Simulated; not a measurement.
# What PBE and r²SCAN cost for Mg2Lu3CrS8

The system is a crystal of composition Mg2Lu3CrS8. A run at the r²SCAN level (14 atoms, 5×5×5 k mesh) finished in 2.2 min, on 1 thread of an AMD EPYC 9R45 (Zen 5).

Cell: 14 atoms, space group R-3m, edges of 7.599 Å, angles of 60.7°, 22.51 Å³ per atom. Single points with forces, stress, populations and field gradients, computed with an electronic-structure code. Settings: a 5×5×5 k mesh; spin-polarised. Hardware for each run: 1 thread of an AMD EPYC 9R45 (Zen 5).

| Method | Basis | Gap (eV) | Pressure (GPa) | Largest force (eV/Å) | Net moment (μB) | Wall time | Notes |
| --- | --- | --- | --- | --- | --- | --- | --- |
| PBE | PAW, 420 eV | 1.09 | 0.2 | 0.076 | 3.00 | 80 s | also fields on a grid |
| r²SCAN | PAW, 500 eV | 1.51 | −0.7 | 0.073 | 3.00 | 2.2 min |  |

No cost ratio is given, since the runs differ in settings.

The r²SCAN run was launched with `dft run input.yaml --threads 1 --pin off --max-ram 3072MiB --backend cpu --events-out ev --progress --plain --runs-dir out`.

Each time is the wall time of a single run on a host shared with other jobs, which makes it rough. The program was a development build of December 2026, and later builds may differ in speed. With spin, its times can include a search for a lower state. Gaps are read on the k mesh, which can miss the band edges. Results belong to these settings; their convergence is not shown here.
